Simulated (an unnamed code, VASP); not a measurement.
# The cost of calculations on Rb3ScP2

The system is a crystal of composition Rb3ScP2. A relaxation of cell and atoms at the r²SCAN+rVV10 level (6 atoms, 6×6×2 k mesh) needed 2.7 min in the unnamed code, on 2 threads of an Intel Xeon at 2.5 GHz (Skylake/Cascade Lake).

Starting cell: 6 atoms, space group P4/mmm, edges of 4.718, 4.718 and 11.001 Å, angles of 90°, 40.82 Å³ per atom. Relaxation of cell and atoms, computed with the unnamed code. Settings: plane waves to 500 eV with PAW; a 6×6×2 k mesh; no spin polarisation. r²SCAN+rVV10 took 2.7 min on 2 threads of an Intel Xeon at 2.5 GHz (Skylake/Cascade Lake). Result: relaxed volume 41.87 Å³/atom, no gap.

The cell is the same as at the start above. Single point with forces and stress, run with VASP 6.6.1. Settings: plane waves to 500 eV with PAW (P, Rb_sv, Sc_sv); a 6×6×2 k mesh; no spin polarisation; PBEsol, with 1 MPI rank on an Intel Xeon. Result: no gap, pressure 0.1 GPa, largest force 0.026 eV/Å.

The r²SCAN+rVV10 run was launched with `dft run input.yaml --threads 2 --pin off --max-ram 2211MiB --backend cpu --events-out ev --progress --plain --runs-dir out`.

Each time is the wall time of a single run on a host shared with other jobs, which makes it rough. The unnamed code was a development build of December 2026, and later builds may differ in speed. Results belong to these settings; their convergence is not shown here.
